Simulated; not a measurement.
C4H6FNO2: results and run times by method

C4H6FNO2 (SMILES CC(=O)C(F)C(N)=O) has 14 atoms, and is taken here as neutral and with spin multiplicity 3, which need not be its ground state. A run at the PBE0/def2-SVPD level (217 basis functions) finished in 8.1 s, on 4 threads of an Arm Neoverse V2.

Neighbour distances include: C–F 1.36 Å, C–O 1.21 Å, C–N 1.35 Å, C–C 1.50 to 1.55 Å. Single point, run with an electronic-structure code. Settings: def2-SVPD (217 functions); unrestricted. PBE0 took 8.1 s on 4 threads of an Arm Neoverse V2. Result: energy −460.14343 hartree.

Another geometry was used too. Neighbour distances include: C–F 1.37 Å, C–O 1.20 to 1.21 Å, C–N 1.35 Å, C–C 1.49 to 1.55 Å. Single point, computed with an electronic-structure code. Settings: def2-SVP (142 functions); unrestricted; no search from other starts. r²SCAN-D4 took 3.9 s on 4 threads of an Arm Neoverse V2. Result: energy −460.37455 hartree.

The PBE0/def2-SVPD run was launched with:
    dft run input.yaml --threads 4 --pin off --max-ram 7830MiB --events-out events.jsonl --progress --plain --runs-dir runs

Each time is the wall time of a single run on a host shared with other jobs, which makes it rough. The program was a development build of December 2026, and later builds may differ in speed. Unless noted, its times include a search for a lower state from other starts. Results belong to these settings; their convergence is not shown here.
